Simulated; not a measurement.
# MgGa47N48 at 3 levels of theory: results, times and hardware

The system is a supercell of composition MgGa47N48. A run at the HSE06 level (96 atoms, 1×1×1 shifted k mesh) finished in 1.8 min, on one NVIDIA H100 GPU and 4 threads of an AMD EPYC 7R13 (Zen 3), building on an earlier run.

Cell: 96 atoms, edges of 11.150, 11.150 and 10.487 Å, angles of 90°, 90° and 120°, 11.76 Å³ per atom. Single points with forces, run with an electronic-structure code. Settings: spin-polarised; total moment held. Hardware for each run: one NVIDIA H100 GPU and 4 threads of an AMD EPYC 7R13 (Zen 3).

| Method | Basis | k mesh | Gap (eV) | Largest force (eV/Å) | Net moment (μB) | Wall time | Notes |
| --- | --- | --- | --- | --- | --- | --- | --- |
| PBE | PAW (an earlier set), 420 eV | 2×2×2 shifted | none | 0.136 | 1.00 | 42 s | started from an earlier run; also populations, field gradients and analysis of states |
| r²SCAN | PAW (an earlier set), 500 eV | 1×1×1 shifted | 0.12 | 0.158 | 1.00 | 7.6 s |  |
| HSE06 | PAW (an earlier set), 420 eV | 1×1×1 shifted | 0.37 | 0.195 | 1.00 | 1.8 min | started from an earlier run; also populations, field gradients and analysis of states |

No ratio to PBE is drawn for r²SCAN or HSE06, since the runs differ in settings. At one k point in this cell, the results of HSE06 may be off.

Another structure of this composition, at the start: 96 atoms, edges of 9.548, 11.025 and 10.371 Å, angles of 90°, 11.37 Å³ per atom. Relaxation of the atoms, run with an electronic-structure code. Further output: populations and analysis of states. Settings: plane waves to 420 eV with PAW; a 1×1×1 shifted k mesh; spin-polarised; symmetry off. HSE06 took 1.8 min on one NVIDIA H100 GPU and 11 threads of an AMD EPYC 7R13 (Zen 3). Result: gap 0.42 eV, net moment 1.00 μB.

At one k point in this cell, the results of HSE06 may be off.

The HSE06 (relaxation) run was launched with `dft run in.yaml --threads 11 --pin off --max-ram 112100MiB --runs-dir r --events-out ev --progress --plain --backend cuda --devices 0, --max-vram 75GiB`.

Each time is the wall time of a single run on a host shared with other jobs, which makes it rough. Other jobs may have used the GPU too. The times of the program are those of a development build of December 2026. With spin, its times can include a search for a lower state. Gaps lie between the cell's highest filled and lowest empty level on the k mesh. The results hold for the settings shown, and need not be converged.
